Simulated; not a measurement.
Timings for CH2BGa: r²SCAN, CCSD(T) and more

CH2BGa (SMILES B=[CH][Ga]) has 5 atoms, and is taken here as neutral and with spin multiplicity 1. A run at the CCSD(T)/def2-TZVPP level (138 basis functions) needed 14 s, on 2 threads of an Arm Neoverse V1. Every run below took under a minute.

Neighbour distances: Ga–C 2.05 Å, B–C 1.35 Å, C–H 1.08 Å, B–H 1.18 Å. Single points, computed with an electronic-structure code. Each one ran with 2 threads of an Arm Neoverse V1.

Method   Basis                       Energy (hartree)  Correlation energy (hartree)  HOMO–LUMO gap (eV)  Dipole (D)  Wall time  Notes
PBE0     def2-TZVPD (146 functions)  −1988.63020       –                             4.35                0.51        2.5 s      also forces
CCSD(T)  def2-TZVPP (138 functions)  −1987.42213       −0.49614                      –                   –           14 s       11 frozen orbitals

No cost ratio is given, since the runs differ in settings.

Another geometry was used too. Neighbour distances: Ga–C 2.11 Å, B–C 1.37 Å, C–H 1.09 Å, B–H 1.15 Å. Single point, run with an electronic-structure code. Settings: def2-SVP (70 functions); no search from other starts. r²SCAN-D4 took 1.0 s on 2 threads of an Arm Neoverse V1. Result: energy −1988.59538 hartree.

The CCSD(T)/def2-TZVPP run was launched with:
    dft run input.yaml --threads 2 --pin off --max-ram 4350MiB --events-out events.jsonl --progress --plain --runs-dir runs

Each time is the wall time of a single run on a host shared with other jobs, which makes it rough. The times of the program are those of a development build of December 2026. Unless noted, its times include a search for a lower state from other starts. Results belong to these settings; their convergence is not shown here.
